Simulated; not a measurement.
# Timings for ScRh2Tl: PBE and r²SCAN

The system is a crystal of composition ScRh2Tl. A relaxation of cell and atoms at the r²SCAN level (4 atoms, 12×12×12 k mesh) finished in 79 s, on 1 thread of an Arm Neoverse V2.

Starting cell: 4 atoms, space group Fm-3m, edges of 4.569 Å, angles of 60°, 16.86 Å³ per atom. Relaxations of cell and atoms, computed with an electronic-structure code. Settings: a 12×12×12 k mesh; no spin polarisation. Hardware for each run: 1 thread of an Arm Neoverse V2.

| Method | Basis | Relaxed volume (Å³/atom) | Gap (eV) | Wall time |
| --- | --- | --- | --- | --- |
| PBE | PAW, 420 eV | 17.20 | none | 38 s |
| r²SCAN | PAW, 500 eV | 16.77 | none | 79 s |

No ratio is drawn from the two times, since the runs differ in settings.

The r²SCAN run was launched with `dft run input.yaml --threads 1 --pin off --max-ram 2560MiB --backend cpu --events-out ev --progress --plain --runs-dir out`.

Times are wall-clock times, each measured once on a host shared with other jobs, which makes it rough. The times of the program are those of a development build of December 2026. Results belong to these settings; their convergence is not shown here.
